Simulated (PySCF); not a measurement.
What B97-2 and PBE0 cost for C6H10OS

C6H10OS (SMILES SC1CC2CCC1O2) has 18 atoms, and is taken here as neutral and with spin multiplicity 1. A run at the PBE0/def2-SVP level (166 basis functions) needed 12 s in PySCF, on 1 thread of an Arm Neoverse V1.

Neighbour distances include: C–S 1.82 Å, C–O 1.41 to 1.42 Å, C–C 1.54 to 1.55 Å, S–H 1.33 Å. NMR calculation with field gradients, computed with PySCF 2.14.0 (with in-house routines). Settings: pcSseg-1 (193 functions); density fitting; continuum solvent, methanol. B97-2 took 30 s on 1 thread of an Arm Neoverse V1. Result: mean C shielding 135.3 ppm, mean H shielding 29.28 ppm, HOMO–LUMO gap 7.32 eV.

The geometry is the same as above. Single point, run with PySCF 2.14.0 (with in-house routines). Settings: def2-SVP (166 functions); density fitting; continuum solvent, methanol. PBE0 took 12 s on 1 thread of an Arm Neoverse V1. Result: energy −707.22272 hartree, HOMO–LUMO gap 7.79 eV, dipole 0.28 D.

Times are wall-clock times, each measured once on a host shared with other jobs, which makes it rough. Results belong to these settings; their convergence is not shown here.
